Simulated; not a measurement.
# How long does CCSD(T) take for C2H3FOTe?

C2H3FOTe (SMILES OC=C(F)[TeH]) has 8 atoms, and is taken here as neutral and with spin multiplicity 1. A run at the CCSD(T)/def2-TZVPP level (216 basis functions) needed 2.7 min, on 4 threads of an Arm Neoverse V2. Every run below took under five minutes.

Neighbour distances include: C–Te 2.07 Å, C–F 1.36 Å, C–O 1.34 Å, C–C 1.33 Å. Single points, run with an electronic-structure code. Settings: core potential. Each one ran with 4 threads of an Arm Neoverse V2.

| Method | Basis | Energy (hartree) | Correlation energy (hartree) | HOMO–LUMO gap (eV) | Dipole (D) | Wall time | Notes |
| --- | --- | --- | --- | --- | --- | --- | --- |
| LDA | def2-TZVPP (216 functions) | −518.90921 | – | 3.91 | – | 1.0 s |  |
| revPBE-D4 | def2-TZVPP (216 functions) | −521.15986 | – | 3.93 | – | 1.6 s |  |
| B97M-V | def2-TZVPP (216 functions) | −521.10373 | – | 4.33 | – | 7.0 s |  |
| r²SCAN-D4 | def2-TZVPP (216 functions) | −521.15495 | – | 4.33 | 0.33 | 3.9 s | also forces |
| CAM-B3LYP-D4 | def2-TZVPP (216 functions) | −521.08454 | – | 8.09 | – | 2.6 s |  |
| HSE06-D4 | def2-TZVPP (216 functions) | −520.90631 | – | 5.05 | – | 2.5 s |  |
| PBE0-D4 | def2-TZVPP (216 functions) | −520.91981 | – | 5.82 | – | 2.2 s |  |
| B2PLYP | def2-TZVPP (216 functions) | −520.82419 | – | – | – | 4.5 s | 8 frozen orbitals |
| MP2 | def2-QZVPP (400 functions) | −520.34546 | −1.49185 | – | – | 15 s | 8 frozen orbitals |
| RPA@PBE | def2-TZVPP (216 functions) | −520.60830 | −1.83296 | – | – | 4.7 s | 8 frozen orbitals |
| CCSD(T) | def2-TZVPP (216 functions) | −520.14360 | −1.30350 | – | – | 2.7 min | 8 frozen orbitals |

On like hardware and at like settings, B2PLYP/def2-TZVPP took about 4.5 times as long as LDA/def2-TZVPP, RPA@PBE/def2-TZVPP about 4.7 times and CCSD(T)/def2-TZVPP about 160 times. No ratio to LDA/def2-TZVPP is drawn for r²SCAN-D4/def2-TZVPP or MP2/def2-QZVPP, since the runs differ in settings.

The CCSD(T)/def2-TZVPP run was launched with `dft run in.yaml --threads 4 --pin off --events-out ev --progress --plain --max-ram 10444MiB`.

Times are wall-clock times, each measured once on a shared host, where other jobs can slow it. The times of the program are those of a development build of December 2026. Unless noted, its times include a search for a lower state from other starts. The results hold for the settings shown, and need not be converged.
